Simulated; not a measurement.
# CH6Ge2Si: results and run times by method

CH6Ge2Si (SMILES [SiH3][CH2][Ge]#[GeH]) has 10 atoms, and is taken here as neutral and with spin multiplicity 1. A run at the r²SCAN-D4/def2-SVP level (126 basis functions) needed 3.3 s, on 2 threads of an Arm Neoverse V1.

Neighbour distances include: Ge–Ge 2.51 Å, Ge–C 2.05 Å, Si–C 1.89 Å, Ge–H 1.64 Å. Single points, run with an electronic-structure code. Hardware for each run: 2 threads of an Arm Neoverse V1.
- r²SCAN-D4 (def2-SVP, 126 functions; no search from other starts): 3.3 s; energy −4484.44200 hartree
- HF (STO-3G, 56 functions): 0.42 s; energy −4429.90486 hartree

No ratio is drawn from the two times, since the runs differ in settings.

The r²SCAN-D4/def2-SVP run was launched with `dft run input.yaml --threads 2 --pin off --max-ram 4350MiB --events-out events.jsonl --progress --plain --runs-dir runs`.

Times are wall-clock times, each measured once on a shared host, where other jobs can slow it. The program was a development build of December 2026, and later builds may differ in speed. Unless noted, its times include a search for a lower state from other starts. The results hold for the settings shown, and need not be converged.
